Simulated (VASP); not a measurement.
How long does r²SCAN take for NH4OCl?

The system is a periodic cell of composition NH4OCl. A run at the r²SCAN level (28 atoms, 5×5×5 k mesh) took 89 min in VASP, with 1 MPI rank on an Intel Xeon.

Cell: 28 atoms, space group P2_1/c, edges of 6.896, 5.922 and 7.674 Å, angles of 90°, 120.9° and 90°, 9.60 Å³ per atom. Single points with forces and stress, computed with VASP 6.6.1. Settings: plane waves to 520 eV with PAW (Cl, H, N, O); a 5×5×5 k mesh; no spin polarisation. Each run used 1 MPI rank on an Intel Xeon.

Method  Gap (eV)  Pressure (GPa)  Largest force (eV/Å)  Wall time  Notes
PBE     5.55      1.5             0.180                 22 min
r²SCAN  6.15      −1.1            0.340                 89 min     also field gradients

No ratio is drawn from the two times, since the runs differ in settings. The gap is 0.60 eV wider with r²SCAN than with PBE. The time of r²SCAN includes a first step with PBE, which took 29 min.

Each step of the r²SCAN run was launched with:
    mpirun -np 1 vasp_std > vasp.out

Times are wall-clock times, each measured once on a host shared with other jobs, which makes it rough. Gaps are read on the k mesh, which can miss the band edges. The results hold for the settings shown, and need not be converged.
